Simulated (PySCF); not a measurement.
# What ωB97X-D and PBE0 cost for C13H20

C13H20 (SMILES C1=CC2CCC1CC2C1CCCC1) has 33 atoms, and is taken here as neutral and with spin multiplicity 1. An NMR calculation at the PBE0/pcSseg-1 level (321 basis functions) needed 84 s in PySCF, on 2 threads of an Intel Xeon Platinum 8488C (Sapphire Rapids). Every run below took under five minutes.

Neighbour distances: C–C 1.34 to 1.55 Å, C–H 1.09 to 1.11 Å. NMR calculations, computed with PySCF 2.14.0 (with in-house routines). Settings: pcSseg-1 (321 functions); density fitting. Hardware for each run: 2 threads of an Intel Xeon Platinum 8488C (Sapphire Rapids).

| Method | Mean C shielding (ppm) | Mean H shielding (ppm) | HOMO–LUMO gap (eV) | Wall time | Notes |
| --- | --- | --- | --- | --- | --- |
| PBE0 | 132.9 | 29.36 | 7.42 | 84 s | also field gradients |
| ωB97X-D | 133.3 | 29.52 | 11.07 | 1.8 min |  |

No ratio is drawn from the two times, since the runs differ in settings.

Each time is the wall time of a single run on a host shared with other jobs, which makes it rough. Results belong to these settings; their convergence is not shown here.
